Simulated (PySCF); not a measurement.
# C5H15GeN: results and run times by method

C5H15GeN (SMILES CC(C)C[N](C)[GeH3]) has 22 atoms, and is taken here as neutral and with spin multiplicity 1. An NMR calculation at the PBE0/pcSseg-1 level (218 basis functions) needed 57 s in PySCF, on 1 thread of an Intel Xeon Platinum 8259CL (Cascade Lake).

Neighbour distances include: Ge–N 1.85 Å, C–N 1.44 to 1.45 Å, C–C 1.52 to 1.53 Å, Ge–H 1.54 to 1.55 Å. NMR calculations, computed with PySCF 2.14.0 (with in-house routines). Settings: pcSseg-1 (218 functions); density fitting. Each one ran with 1 thread of an Intel Xeon Platinum 8259CL (Cascade Lake).

| Method | Mean C shielding (ppm) | Mean H shielding (ppm) | HOMO–LUMO gap (eV) | Wall time | Notes |
| --- | --- | --- | --- | --- | --- |
| PBE0 | 148.0 | 29.08 | 7.09 | 57 s | continuum solvent, water |
| ωB97X-D | 147.8 | 29.24 | 10.63 | 78 s |  |

No cost ratio is given, since the runs differ in settings.

Times are wall-clock times, each measured once on a host shared with other jobs, which makes it rough. Results belong to these settings; their convergence is not shown here.
